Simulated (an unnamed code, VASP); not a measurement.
# Ba2NF at 2 levels of theory: results, times and hardware

The system is a crystal of composition Ba2NF. A relaxation of cell and atoms at the r²SCAN+rVV10 level (8 atoms, 12×12×2 k mesh) took 1.8 h in VASP, with 1 MPI rank on an Intel Xeon (Emerald Rapids).

Starting cell: 8 atoms, space group P6_3/mmc, edges of 3.840, 3.840 and 13.668 Å, angles of 90°, 90° and 120°, 21.82 Å³ per atom. Relaxation of cell and atoms, run with VASP 6.6.1. Settings: plane waves to 660 eV with PAW (Ba_sv, F, N); a 12×12×2 k mesh; no spin polarisation. r²SCAN+rVV10 took 1.8 h with 1 MPI rank on an Intel Xeon (Emerald Rapids). Result: relaxed volume 22.76 Å³/atom, gap 1.37 eV.

The time of r²SCAN+rVV10 includes a first relaxation with PBE, which took 14 min.

Starting cell: 8 atoms, space group P6_3/mmc, edges of 3.840, 3.840 and 14.640 Å, angles of 90°, 90° and 120°, 23.37 Å³ per atom. Relaxation of cell and atoms, run with the unnamed code. Settings: plane waves to 420 eV with PAW; a 6×6×2 k mesh; no spin polarisation; PBEsol. Result: relaxed volume 21.82 Å³/atom, gap 1.33 eV.

Each step of the r²SCAN+rVV10 run was launched with `mpirun -np 1 vasp_std > vasp.out`.

Each time is the wall time of a single run on a host shared with other jobs, which makes it rough. Gaps are read on the k mesh, which can miss the band edges. Results belong to these settings; their convergence is not shown here.
